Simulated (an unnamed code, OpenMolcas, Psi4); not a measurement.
# The cost of calculations on SiOCl2F

SiOCl2F (SMILES [O][Si](F)(Cl)Cl) has 5 atoms, and is taken here as neutral and with spin multiplicity 2. A run at the CCSD(T)/cc-pVDZ level (82 basis functions) finished in 83 s in the unnamed code, on 1 thread of an Arm Neoverse V2.

Neighbour distances: Si–Cl 2.01 Å, Si–F 1.57 Å, Si–O 1.64 Å. Single points, computed with the unnamed code. Settings: cc-pVDZ (82 functions); unrestricted. Each run used 1 thread of an Arm Neoverse V2.

| Method | Energy (hartree) | Correlation energy (hartree) | Wall time | Notes |
| --- | --- | --- | --- | --- |
| PBE | −1384.38169 | – | 21 s |  |
| revPBE | −1384.78398 | – | 21 s |  |
| r²SCAN | −1384.92564 | – | 52 s |  |
| HF | −1382.39467 | – | 11 s |  |
| B3LYP | −1385.11962 | – | 27 s |  |
| PBE0 | −1384.48671 | – | 33 s |  |
| ωB97M-V | −1384.98676 | – | 2.9 min |  |
| B2PLYP | −1384.53258 | – | 35 s | 17 frozen orbitals |
| MP2 | −1383.07016 | −0.67548 | 11 s | 17 frozen orbitals |
| RPA@PBE | −1383.39605 | −1.07123 | 33 s | 17 frozen orbitals |
| CCSD(T) | −1383.12123 | −0.72655 | 83 s | 17 frozen orbitals |

No ratio to PBE is drawn for the higher levels, because of different settings or searches for a lower state. MP2 gives 93 % of the correlation energy of CCSD(T).

The geometry is the same as above. Single points, computed with Psi4 1.11. Settings: unrestricted.

| Method | Basis | Energy (hartree) | Correlation energy (hartree) | Dipole (D) | Hardware | Notes |
| --- | --- | --- | --- | --- | --- | --- |
| PBE | cc-pVDZ (82 functions) | −1384.38169 | – | 1.15 | 1 thread, Intel Xeon Platinum 8259CL (Cascade Lake) | also forces |
| r²SCAN | cc-pVDZ (82 functions) | −1384.92547 | – | 0.86 | 1 thread, Intel Xeon Platinum 8259CL (Cascade Lake) | also forces |
| HF | cc-pVDZ (82 functions) | −1382.39467 | – | 0.59 | 1 thread, AMD EPYC 7R43 (Zen 3) | also forces |
| B3LYP | 6-31G* (82 functions) | −1385.05554 | – | 0.72 | 1 thread, AMD EPYC 7R43 (Zen 3) |  |
| B2PLYP | cc-pVDZ (82 functions) | −1384.53268 | – | – | 1 thread, AMD EPYC 7R43 (Zen 3) | 17 frozen orbitals; density fitting for correlation |
| MP2 | cc-pVDZ (82 functions) | −1383.07016 | −0.67548 | – | 1 thread, AMD EPYC 7R43 (Zen 3) | 17 frozen orbitals |
| MP3 | cc-pVDZ (82 functions) | −1383.10048 | −0.70581 | – | 1 thread, AMD EPYC 7R43 (Zen 3) | 17 frozen orbitals |
| CCSD | cc-pVDZ (82 functions) | −1383.10698 | −0.71231 | – | 1 thread, AMD EPYC 7R43 (Zen 3) | 17 frozen orbitals |

MP2/cc-pVDZ gives 95 % of the correlation energy of CCSD/cc-pVDZ.

The geometry is the same as above. Single points, run with OpenMolcas 26.06. Settings: cc-pVDZ (82 functions). Each one ran with 1 thread of an AMD EPYC 7R43 (Zen 3).

| Method | Energy (hartree) | Dipole (D) | Notes |
| --- | --- | --- | --- |
| PBE | −1384.38169 | 1.15 | unrestricted; also forces |
| r²SCAN | −1384.92560 | 0.86 | unrestricted |
| HF | −1382.39467 | 0.59 | unrestricted; also forces |
| PBE0 | −1384.48671 | 0.75 | unrestricted; also forces |
| CCSD(T) | −1383.12118 | – | 17 frozen orbitals; restricted open-shell |

The CCSD(T)/cc-pVDZ (unnamed code) run was launched with `dft run molecule.yaml --threads 1 --pin off --max-ram 3480MiB --events-out events.jsonl --progress --plain --runs-dir runs`.

Each time is the wall time of a single run on a host shared with other jobs, which makes it rough. The times of the unnamed code are those of a development build of December 2026. Unless noted, its times include a search for a lower state from other starts. The results hold for the settings shown, and need not be converged.
